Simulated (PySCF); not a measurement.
# NaSO3 at 6 levels of theory: results, times and hardware

NaSO3 has 5 atoms, and is taken here with a charge of +1 and with spin multiplicity 1. A run at the B3LYP-D3(BJ)/def2-TZVP level (162 basis functions) finished in 4.5 s in PySCF, on 1 thread of an Arm Neoverse V1.

Neighbour distances: S–O 1.43 to 1.46 Å, Na–O 2.19 Å. Single points, run with PySCF 2.14.0 (with in-house routines). Settings: def2-TZVP (162 functions); density fitting. Each run used 1 thread of an Arm Neoverse V1.
- BP86-D3(BJ): 9.7 s; energy −786.11054 hartree, HOMO–LUMO gap 4.62 eV
- TPSS-D3(BJ): 14 s; energy −786.11719 hartree, HOMO–LUMO gap 4.86 eV
- HF: 1.5 s; energy −783.85395 hartree, HOMO–LUMO gap 14.84 eV
- B3LYP-D3(BJ): 4.5 s; energy −786.07003 hartree, HOMO–LUMO gap 6.81 eV
- LC-ωPBE: 10 s; energy −785.72312 hartree, HOMO–LUMO gap 12.51 eV
- PBE0-D3(BJ): 4.0 s; energy −785.57296 hartree, HOMO–LUMO gap 7.46 eV

On like hardware and at like settings, PBE0-D3(BJ) took about 0.42 times as long as BP86-D3(BJ). A ratio under one can come from fewer iterations or a quieter host. No ratio to BP86-D3(BJ) is drawn for TPSS-D3(BJ), since the runs differ in settings.

Times are wall-clock times, each measured once on a shared host, where other jobs can slow it. Results belong to these settings; their convergence is not shown here.
